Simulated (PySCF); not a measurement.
# The cost of calculations on C4H7O3

C4H7O3 (SMILES COCCC(=O)[O-]) has 14 atoms, and is taken here with a charge of −1 and with spin multiplicity 1. An NMR calculation at the PBE0/pcSseg-1 level (154 basis functions) took 15 s in PySCF, on 1 thread of an Arm Neoverse V1.

Neighbour distances: C–O 1.24 to 1.43 Å, C–C 1.51 to 1.60 Å, C–H 1.09 to 1.10 Å. NMR calculations with field gradients, computed with PySCF 2.14.0 (with in-house routines). Settings: density fitting. Each one ran with 1 thread of an Arm Neoverse V1.

| Method | Basis | Mean C shielding (ppm) | Mean H shielding (ppm) | HOMO–LUMO gap (eV) | Wall time | Notes |
| --- | --- | --- | --- | --- | --- | --- |
| PBE0 | pcSseg-1 (154 functions) | 98.4 | 28.79 | 5.78 | 15 s |  |
| ωB97X | 3-21G (77 functions) | 134.4 | 30.31 | 12.46 | 6.2 s | continuum solvent, benzene |

No ratio is drawn from the two times, since the runs differ in settings.

Each time is the wall time of a single run on a host shared with other jobs, which makes it rough. The results hold for the settings shown, and need not be converged.
